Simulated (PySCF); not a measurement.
# The cost of calculations on C5H7S

C5H7S (SMILES C=CC1CC1[S-]) has 13 atoms, and is taken here with a charge of −1 and with spin multiplicity 1. An NMR calculation at the B3LYP/IGLO-II level (187 basis functions) needed 20 s in PySCF, on 1 thread of an Arm Neoverse V1. Every run below took under a minute.

Neighbour distances: C–S 1.75 Å, C–C 1.34 to 1.55 Å, C–H 1.08 to 1.09 Å. NMR calculations with field gradients and a triplet excitation, run with PySCF 2.14.0 (with in-house routines). Settings: density fitting. Each one ran with 1 thread of an Arm Neoverse V1.

| Method | Basis | Mean C shielding (ppm) | Mean H shielding (ppm) | HOMO–LUMO gap (eV) | Wall time |
| --- | --- | --- | --- | --- | --- |
| B3LYP | IGLO-II (187 functions) | 106.0 | 29.43 | 3.23 | 20 s |
| PBE0 | pcSseg-1 (144 functions) | 110.1 | 28.95 | 3.80 | 16 s |

No ratio is drawn from the two times, since the runs differ in settings.

Times are wall-clock times, each measured once on a host shared with other jobs, which makes it rough. The results hold for the settings shown, and need not be converged.
